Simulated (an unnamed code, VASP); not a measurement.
# The cost of calculations on YSc2

The system is a crystal of composition YSc2. A run at the r²SCAN level (3 atoms, 12×12×14 k mesh) took 16 min in VASP, with 1 MPI rank on an Intel Xeon.

Starting cell: 3 atoms, space group P-3m1, edges of 4.675, 4.675 and 3.353 Å, angles of 90°, 90° and 120°, 21.15 Å³ per atom. Relaxation of cell and atoms, computed with the unnamed code. Settings: plane waves to 420 eV with PAW; a 6×6×6 k mesh; no spin polarisation; PBE. Result: relaxed volume 27.15 Å³/atom, no gap.

Another cell: 3 atoms, space group P6/mmm, edges of 5.358, 5.358 and 3.310 Å, angles of 90°, 90° and 120°, 27.44 Å³ per atom. Single point with forces, stress and fields on a grid, computed with VASP 6.6.1. Settings: plane waves to 550 eV with PAW (Sc_sv, Y_sv); a 12×12×14 k mesh; no spin polarisation. r²SCAN took 16 min with 1 MPI rank on an Intel Xeon. Result: no gap, pressure 0.2 GPa.

The time of r²SCAN includes a first step with PBE, which took 4.0 min.

Each step of the r²SCAN run was launched with `mpirun -np 1 vasp_std > vasp.out`.

Each time is the wall time of a single run on a shared host, where other jobs can slow it. The unnamed code was a development build of December 2026. Results belong to these settings; their convergence is not shown here.
